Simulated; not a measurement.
# The cost of calculations on C4H5

C4H5 has 9 atoms, and is taken here with a charge of −1 and with spin multiplicity 1. A run at the CCSD(T)/def2-TZVPPD level (233 basis functions) needed 2.0 min, on 2 threads of an Intel Xeon 6975P-C (Granite Rapids). Every run below took under five minutes.

Neighbour distances: C–C 1.35 to 1.45 Å, C–H 1.09 to 1.11 Å. Single points, run with an electronic-structure code. Settings: def2-TZVPPD (233 functions). Each one ran with 2 threads of an Intel Xeon 6975P-C (Granite Rapids).
- PBE-D4: 1.4 s; energy −155.19271 hartree
- r²SCAN-D4: 2.4 s; energy −155.29997 hartree
- B3LYP-D4: 2.1 s; energy −155.42034 hartree
- PBE0-D4: 1.9 s; energy −155.20450 hartree, HOMO–LUMO gap 3.72 eV
- ωB97M-V: 5.5 s; energy −155.32046 hartree
- CCSD(T) (4 frozen orbitals): 2.0 min; energy −155.04904 hartree, correlation energy −0.72654 hartree

On like hardware and at like settings, r²SCAN-D4 took about 1.7 times as long as PBE-D4, ωB97M-V about 3.8 times and CCSD(T) about 85 times. The highest filled level lies above zero in at least one run, where the extra charge is then held only by the finite basis.

The CCSD(T) run was launched with `dft run in.yaml --threads 2 --pin off --events-out ev --progress --plain --max-ram 4352MiB`.

Times are wall-clock times, each measured once on a host shared with other jobs, which makes it rough. The program was a development build of December 2026, and later builds may differ in speed. Unless noted, its times include a search for a lower state from other starts. Results belong to these settings; their convergence is not shown here.
